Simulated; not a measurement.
What PBE and r²SCAN cost for InP3

The system is a crystal of composition InP3. A relaxation of cell and atoms at the r²SCAN level (4 atoms, 4×4×4 k mesh) finished in 16 s, on 1 thread of an Arm Neoverse V2. Every run below took under a minute.

Starting cell: 4 atoms, space group Pm-3m, edges of 4.279 Å, angles of 90°, 19.59 Å³ per atom. Relaxations of cell and atoms, computed with an electronic-structure code. Settings: a 4×4×4 k mesh; no spin polarisation.

Method  Basis        Relaxed volume (Å³/atom)  Gap (eV)  Wall time  Hardware
PBE     PAW, 420 eV  18.28                     none      4.0 s      1 thread, Intel Xeon 6975P-C (Granite Rapids)
r²SCAN  PAW, 500 eV  18.17                     none      16 s       1 thread, Arm Neoverse V2

No ratio is drawn from the two times, since the runs differ in hardware and settings.

The r²SCAN run was launched with:
    dft run input.yaml --threads 1 --pin off --max-ram 3072MiB --backend cpu --events-out ev --progress --plain --runs-dir out

Each time is the wall time of a single run on a shared host, where other jobs can slow it. The program was a development build of December 2026, and later builds may differ in speed. Results belong to these settings; their convergence is not shown here.
